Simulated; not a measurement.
# GeSiNH4SCl: results and run times by method

GeSiNH4SCl (SMILES [SH][Ge]1([Cl])[NH][SiH2]1) has 9 atoms, and is taken here as neutral and with spin multiplicity 1. A run at the CCSD(T)/def2-TZVPP level (261 basis functions) finished in 4.4 min, on 4 threads of an Arm Neoverse V1.

Neighbour distances include: Ge–Cl 2.16 Å, Ge–S 2.21 Å, Ge–Si 2.29 Å, Ge–N 1.85 Å. Single points, computed with an electronic-structure code. Hardware for each run: 4 threads of an Arm Neoverse V1.

| Method | Basis | Energy (hartree) | Correlation energy (hartree) | HOMO–LUMO gap (eV) | Dipole (D) | Wall time | Notes |
| --- | --- | --- | --- | --- | --- | --- | --- |
| LDA | def2-TZVPP (261 functions) | −3274.54932 | – | 3.33 | – | 1.9 s |  |
| BLYP-D4 | def2-TZVPP (261 functions) | −3282.22499 | – | 3.41 | – | 2.8 s |  |
| B97M-V | def2-TZVPP (261 functions) | −3281.48695 | – | 4.04 | – | 14 s |  |
| r²SCAN-D4 | def2-TZVPP (261 functions) | −3282.05980 | – | 3.92 | 2.95 | 7.0 s | also forces |
| HSE06-D4 | def2-TZVPP (261 functions) | −3281.42625 | – | 4.64 | – | 6.5 s |  |
| LC-ωPBE | def2-TZVPP (261 functions) | −3281.53055 | – | 9.99 | – | 4.0 s |  |
| PBE0-D4 | def2-TZVPP (261 functions) | −3281.45017 | – | 5.39 | – | 5.5 s |  |
| PBE-QIDH | def2-TZVPP (261 functions) | −3280.85207 | – | – | – | 9.0 s | 25 frozen orbitals |
| MP2 | def2-QZVPP (476 functions) | −3279.57505 | −1.26241 | – | – | 30 s | 25 frozen orbitals |
| RPA@PBE | def2-TZVPP (261 functions) | −3279.68410 | −1.53247 | – | – | 6.5 s | 25 frozen orbitals |
| CCSD(T) | def2-TZVPP (261 functions) | −3279.26531 | −1.02991 | – | – | 4.4 min | 25 frozen orbitals |

At the same numerical settings on the same kind of machine, PBE-QIDH/def2-TZVPP took about 4.7 times as long as LDA/def2-TZVPP, RPA@PBE/def2-TZVPP about 3.4 times and CCSD(T)/def2-TZVPP about 140 times. No ratio to LDA/def2-TZVPP is drawn for r²SCAN-D4/def2-TZVPP or MP2/def2-QZVPP, since the runs differ in settings.

The CCSD(T)/def2-TZVPP run was launched with `dft run in.yaml --threads 4 --pin off --events-out ev --progress --plain --max-ram 10444MiB`.

Each time is the wall time of a single run on a host shared with other jobs, which makes it rough. The times of the program are those of a development build of December 2026. Unless noted, its times include a search for a lower state from other starts. The results hold for the settings shown, and need not be converged.
